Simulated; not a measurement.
Timings for C2H4AgNO: PBE, MP2 and more

C2H4AgNO (SMILES CC#[N+][Ag-][OH]) has 9 atoms, and is taken here as neutral and with spin multiplicity 3, which need not be its ground state. A run at the MP2/def2-SVP level (107 basis functions) finished in 53 s, on 1 thread of an Arm Neoverse N1. Every run below took under five minutes.

Neighbour distances include: Ag–O 1.98 Å, Ag–N 2.04 Å, C–N 1.15 Å, C–C 1.44 Å. Single points, computed with an electronic-structure code. Settings: def2-SVP (107 functions); unrestricted; core potential. Each one ran with 1 thread of an Arm Neoverse N1.

Method  Energy (hartree)  Correlation energy (hartree)  Wall time  Notes
PBE     −355.00180        –                             2.4 min
SVWN5   −353.28022        –                             62 s
HF      −353.15558        –                             68 s
MP2     −354.08051        −0.92493                      53 s       4 frozen orbitals

No ratio to PBE is drawn for MP2, because of searches for a lower state.

The MP2 run was launched with:
    dft run in.yaml --threads 1 --pin off --max-ram 2610MiB --events-out events.jsonl --progress --plain --runs-dir runs

Times are wall-clock times, each measured once on a shared host, where other jobs can slow it. The times of the program are those of a development build of December 2026. Unless noted, its times include a search for a lower state from other starts. The results hold for the settings shown, and need not be converged.
